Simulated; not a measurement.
# Timings for C6H9NS: r²SCAN, CCSD(T) and more

C6H9NS (SMILES N#CC1CCCC1S) has 17 atoms, and is taken here as neutral and with spin multiplicity 1. A run at the CCSD(T)/def2-SVP level (161 basis functions) took 1.9 min, on 2 threads of an Intel Xeon at 2.7 GHz. Every run below took under five minutes.

Neighbour distances include: C–S 1.84 Å, C–N 1.16 Å, C–C 1.47 to 1.56 Å, S–H 1.35 Å. Single points, computed with an electronic-structure code. Hardware for each run: 2 threads of an Intel Xeon at 2.7 GHz.

| Method | Basis | Energy (hartree) | Correlation energy (hartree) | Wall time | Notes |
| --- | --- | --- | --- | --- | --- |
| MP2 | def2-TZVPP (385 functions) | −685.89734 | −1.36340 | 46 s | 12 frozen orbitals |
| CCSD(T) | def2-SVP (161 functions) | −685.30261 | −1.22392 | 1.9 min | 12 frozen orbitals |

No cost ratio is given, since the runs differ in settings.

Another geometry was used too. Neighbour distances include: C–S 1.84 Å, C–N 1.14 Å, C–C 1.44 to 1.55 Å, S–H 1.33 Å. Single point, run with an electronic-structure code. Settings: def2-SVP (161 functions); no search from other starts. r²SCAN-D4 took 4.8 s on 2 threads of an Intel Xeon at 2.7 GHz. Result: energy −686.44581 hartree, HOMO–LUMO gap 5.50 eV.

The CCSD(T)/def2-SVP run was launched with `dft run input.yaml --threads 2 --pin off --max-ram 5220MiB --events-out events.jsonl --progress --plain --runs-dir runs`.

Each time is the wall time of a single run on a host shared with other jobs, which makes it rough. The times of the program are those of a development build of December 2026. Unless noted, its times include a search for a lower state from other starts. The results hold for the settings shown, and need not be converged.
